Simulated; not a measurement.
# What HF and r²SCAN cost for AlSiH4F

AlSiH4F has 7 atoms, and is taken here as neutral and with spin multiplicity 1. A run at the r²SCAN-D4/def2-SVP level (70 basis functions) needed 0.54 s, on 2 threads of an Intel Xeon 6975P-C (Granite Rapids). Every run below took under ten seconds.

Neighbour distances: Al–Si 2.39 Å, Al–F 1.67 Å, Si–H 1.51 Å, Al–H 1.58 Å. No bond of normal length joins AlSiH2F, H and H, which come within 0.80 Å. Single points, computed with an electronic-structure code. Each run used 2 threads of an Intel Xeon 6975P-C (Granite Rapids).
- r²SCAN-D4 (def2-SVP, 70 functions; no search from other starts): 0.54 s; energy −633.76677 hartree, HOMO–LUMO gap 1.24 eV
- HF (STO-3G, 27 functions): 0.08 s; energy −624.86265 hartree

No ratio is drawn from the two times, since the runs differ in settings.

The r²SCAN-D4/def2-SVP run was launched with `dft run input.yaml --threads 2 --pin off --max-ram 4350MiB --events-out events.jsonl --progress --plain --runs-dir runs`.

Each time is the wall time of a single run on a host shared with other jobs, which makes it rough. The program was a development build of December 2026, and later builds may differ in speed. Unless noted, its times include a search for a lower state from other starts. The results hold for the settings shown, and need not be converged.
